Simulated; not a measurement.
# The cost of calculations on C6H6BF

C6H6BF (SMILES C=CC1=CB(F)C=C1) has 14 atoms, and is taken here as neutral and with spin multiplicity 1. A run at the CCSD(T)/def2-SVP level (142 basis functions) took 2.2 min, on 2 threads of an AMD EPYC (Zen 3). Every run below took under five minutes.

Neighbour distances: B–F 1.33 Å, C–C 1.35 to 1.52 Å, B–C 1.57 to 1.58 Å, C–H 1.09 to 1.10 Å. Single points, run with an electronic-structure code. Each run used 2 threads of an AMD EPYC (Zen 3).

| Method | Basis | Energy (hartree) | Correlation energy (hartree) | HOMO–LUMO gap (eV) | Dipole (D) | Wall time | Notes |
| --- | --- | --- | --- | --- | --- | --- | --- |
| PBE0 | def2-SVPD (211 functions) | −356.28365 | – | 3.84 | 2.35 | 26 s | also forces |
| MP2 | def2-TZVPP (332 functions) | −356.24411 | −1.27576 | – | – | 41 s | 8 frozen orbitals |
| CCSD(T) | def2-SVP (142 functions) | −355.69699 | −1.13249 | – | – | 2.2 min | 8 frozen orbitals |

No ratio to PBE0/def2-SVPD is drawn for MP2/def2-TZVPP or CCSD(T)/def2-SVP, since the runs differ in settings.

Another geometry was used too. Neighbour distances: B–F 1.32 Å, C–C 1.33 to 1.50 Å, B–C 1.56 to 1.58 Å, C–H 1.08 Å. Single point, run with an electronic-structure code. Settings: def2-SVP (142 functions); no search from other starts. r²SCAN-D4 took 6.9 s on 2 threads of an AMD EPYC (Zen 3). Result: energy −356.47470 hartree, HOMO–LUMO gap 2.22 eV.

The CCSD(T)/def2-SVP run was launched with `dft run input.yaml --threads 2 --pin off --max-ram 5220MiB --events-out events.jsonl --progress --plain --runs-dir runs`.

Times are wall-clock times, each measured once on a host shared with other jobs, which makes it rough. The program was a development build of December 2026, and later builds may differ in speed. Unless noted, its times include a search for a lower state from other starts. Results belong to these settings; their convergence is not shown here.
